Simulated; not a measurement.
# What PBE and CCSD(T) cost for LiAlH3S

LiAlH3S has 6 atoms, and is taken here with a charge of +1 and with spin multiplicity 1. A run at the CCSD(T)/def2-TZVPP level (145 basis functions) finished in 7.0 s, on 2 threads of an Arm Neoverse V2. Every run below took under ten seconds.

Neighbour distances: Al–S 2.26 Å, Li–S 2.32 Å, S–H 1.34 Å, Al–H 1.56 to 1.57 Å. Single points, run with an electronic-structure code. Settings: def2-TZVPP (145 functions). Each run used 2 threads of an Arm Neoverse V2.

| Method | Energy (hartree) | Correlation energy (hartree) | HOMO–LUMO gap (eV) | Wall time | Notes |
| --- | --- | --- | --- | --- | --- |
| PBE-D4 | −649.45684 | – | – | 1.1 s |  |
| r²SCAN-D4 | −649.73591 | – | – | 2.5 s |  |
| B3LYP-D4 | −649.85282 | – | – | 1.7 s |  |
| PBE0-D4 | −649.52159 | – | 7.36 | 1.4 s |  |
| ωB97M-V | −649.74117 | – | – | 6.0 s |  |
| CCSD(T) | −648.87039 | −0.34194 | – | 7.0 s | 10 frozen orbitals |

On like hardware and at like settings, r²SCAN-D4 took about 2.4 times as long as PBE-D4, ωB97M-V about 5.7 times and CCSD(T) about 6.7 times.

The CCSD(T) run was launched with `dft run in.yaml --threads 2 --pin off --events-out ev --progress --plain --max-ram 4352MiB`.

Each time is the wall time of a single run on a shared host, where other jobs can slow it. The program was a development build of December 2026, and later builds may differ in speed. Unless noted, its times include a search for a lower state from other starts. The results hold for the settings shown, and need not be converged.
